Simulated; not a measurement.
# What PBEsol and HSE06 cost for Cd24Se14S10

The system is an interface cell of composition Cd24Se14S10. A run at the HSE06 level (48 atoms, 3×4×1 k mesh) took 6.6 min, on one NVIDIA H100 GPU and 4 threads of an AMD EPYC 7R13 (Zen 3). Every run below took under ten minutes.

Cell: 48 atoms, edges of 7.001, 4.302 and 43.119 Å, angles of 90°. Single point with forces, populations and analysis of states, run with an electronic-structure code. Settings: plane waves to 420 eV with PAW; a 3×4×1 k mesh; no spin polarisation. HSE06 took 6.6 min on one NVIDIA H100 GPU and 4 threads of an AMD EPYC 7R13 (Zen 3). Result: gap 1.62 eV, largest force 0.020 eV/Å.

Another structure of this composition, at the start: 48 atoms, edges of 7.001, 4.302 and 43.356 Å, angles of 90°. Relaxation of the atoms and part of the cell, run with an electronic-structure code. Further output: populations and fields on a grid. Settings: plane waves to 420 eV with PAW; a 4×6×1 k mesh; no spin polarisation. PBEsol took 40 s on one NVIDIA H100 GPU and 4 threads of an AMD EPYC 7R13 (Zen 3). Result: gap 0.56 eV.

The HSE06 run was launched with `dft run in.yaml --threads 4 --pin off --max-ram 42750MiB --runs-dir r --events-out ev --progress --plain --backend cuda --devices 0, --max-vram 37GiB`.

Each time is the wall time of a single run on a shared host, where other jobs can slow it. Other jobs may have used the GPU too. The program was a development build of December 2026, and later builds may differ in speed. Gaps lie between the cell's highest filled and lowest empty level on the k mesh. The results hold for the settings shown, and need not be converged.
